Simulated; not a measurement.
C4H4O3: results and run times by method

C4H4O3 (SMILES O=C1C=COCO1) has 11 atoms, and is taken here as neutral and with spin multiplicity 1. A run at the CCSD(T)/def2-SVP level (118 basis functions) took 21 s, on 2 threads of an Intel Xeon at 2.7 GHz.

Neighbour distances: C–O 1.20 to 1.42 Å, C–C 1.35 to 1.47 Å, C–H 1.09 to 1.11 Å. Single points, computed with an electronic-structure code. Hardware for each run: 2 threads of an Intel Xeon at 2.7 GHz.

Method   Basis                       Energy (hartree)  Correlation energy (hartree)  Wall time  Notes
MP2      def2-TZVPP (273 functions)  −379.83965        −1.31498                      11 s       7 frozen orbitals
CCSD(T)  def2-SVP (118 functions)    −379.20280        −1.12531                      21 s       7 frozen orbitals

No cost ratio is given, since the runs differ in settings.

Another geometry was used too. Neighbour distances: C–O 1.20 to 1.41 Å, C–C 1.34 to 1.47 Å, C–H 1.07 to 1.11 Å. Single point, computed with an electronic-structure code. Settings: def2-SVP (118 functions); no search from other starts. r²SCAN-D4 took 2.0 s on 2 threads of an Intel Xeon at 2.7 GHz. Result: energy −380.00172 hartree.

The CCSD(T)/def2-SVP run was launched with:
    dft run input.yaml --threads 2 --pin off --max-ram 4350MiB --events-out events.jsonl --progress --plain --runs-dir runs

Times are wall-clock times, each measured once on a host shared with other jobs, which makes it rough. The program was a development build of December 2026, and later builds may differ in speed. Unless noted, its times include a search for a lower state from other starts. The results hold for the settings shown, and need not be converged.
